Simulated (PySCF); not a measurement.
# C4H7O2: results and run times by method

C4H7O2 (SMILES [CH2]COC(C)=O) has 13 atoms, and is taken here as neutral and with spin multiplicity 2. A run at the PBE0-D3(BJ)/def2-TZVP level (228 basis functions) needed 36 s in PySCF, on 1 thread of an Arm Neoverse N1. Every run below took under a minute.

Neighbour distances: C–O 1.20 to 1.43 Å, C–C 1.48 to 1.50 Å, C–H 1.09 to 1.11 Å. Single points, run with PySCF 2.14.0 (with in-house routines). Settings: def2-TZVP (228 functions); unrestricted; density fitting. Each run used 1 thread of an Arm Neoverse N1.
- OPBE: 44 s; energy −307.00817 hartree, dipole 1.62 D
- PBE0-D3(BJ): 36 s; energy −306.81218 hartree, dipole 1.71 D

With matching settings and hardware, PBE0-D3(BJ) took about 0.82 times as long as OPBE. A ratio under one can come from fewer iterations or a quieter host.

Times are wall-clock times, each measured once on a host shared with other jobs, which makes it rough. Results belong to these settings; their convergence is not shown here.
